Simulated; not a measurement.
# How long does PBE0 take for C6F3MnO5?

C6F3MnO5 has 15 atoms, and is taken here with a charge of −1 and with spin multiplicity 2. A run at the PBE0/x2c-TZVPPall level (498 basis functions) needed 17 s, on one NVIDIA H100 GPU and 4 threads of an AMD EPYC 7R13 (Zen 3). Every run below took under a minute.

Neighbour distances: Mn–C 1.83 to 2.09 Å, C–F 1.36 Å, C–O 1.13 to 1.14 Å. Single point, run with an electronic-structure code. Settings: x2c-TZVPPall (498 functions); unrestricted. PBE0 took 17 s on one NVIDIA H100 GPU and 4 threads of an AMD EPYC 7R13 (Zen 3). Result: energy −2062.76680 hartree.

A busy host probably lengthened the run of PBE0.

Another geometry was used too. Neighbour distances: Mn–C 1.68 to 2.35 Å, C–F 1.35 to 1.62 Å, C–O 0.86 to 1.44 Å. The geometry need not be a minimum. Single point with forces, run with an electronic-structure code. Settings: cc-pVTZ (488 functions); restricted open-shell; density fitting. LDA took 24 s on one NVIDIA H100 GPU and 4 threads of an AMD EPYC 7R13 (Zen 3). Result: energy −2046.32919 hartree.

A busy host probably lengthened the run of LDA.

The PBE0/x2c-TZVPPall run was launched with `dft run in.yaml --threads 4 --pin off --events-out ev --progress --plain --max-ram 46080MiB --backend cuda --devices 0, --max-vram 37GiB`.

Each time is the wall time of a single run on a host shared with other jobs, which makes it rough. Other jobs may have used the GPU too. The program was a development build of December 2026, and later builds may differ in speed. Unless noted, its times include a search for a lower state from other starts. The results hold for the settings shown, and need not be converged.
